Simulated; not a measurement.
# What HSE06 and CAM-B3LYP cost for C4H6S

C4H6S has 11 atoms, and is taken here with a charge of +1 and with spin multiplicity 2. A run at the CAM-B3LYP/pcseg-2 level (238 basis functions) needed 23 s, on 4 threads of an Arm Neoverse V1.

Neighbour distances: C–S 1.73 to 1.83 Å, C–C 1.32 to 1.49 Å, C–H 1.09 Å. Single point with forces, computed with an electronic-structure code. Settings: 6-31G (61 functions); unrestricted; scalar-relativistic. HSE06 took 1.8 s on 4 threads of an Arm Neoverse V1. Result: energy −554.45258 hartree.

Another geometry was used too. Neighbour distances: C–S 2.16 Å, C–C 1.65 to 1.87 Å. No bond of normal length joins its 7 pieces, which come within 1.36 Å. The geometry need not be a minimum. Single point with forces, run with an electronic-structure code. Settings: pcseg-2 (238 functions); unrestricted; scalar-relativistic. CAM-B3LYP took 23 s on 4 threads of an Arm Neoverse V1. Result: energy −554.46786 hartree.

The CAM-B3LYP/pcseg-2 run was launched with `dft run in.yaml --threads 4 --pin off --events-out ev --progress --plain --max-ram 10444MiB`.

Each time is the wall time of a single run on a host shared with other jobs, which makes it rough. The program was a development build of December 2026, and later builds may differ in speed. Unless noted, its times include a search for a lower state from other starts. Results belong to these settings; their convergence is not shown here.
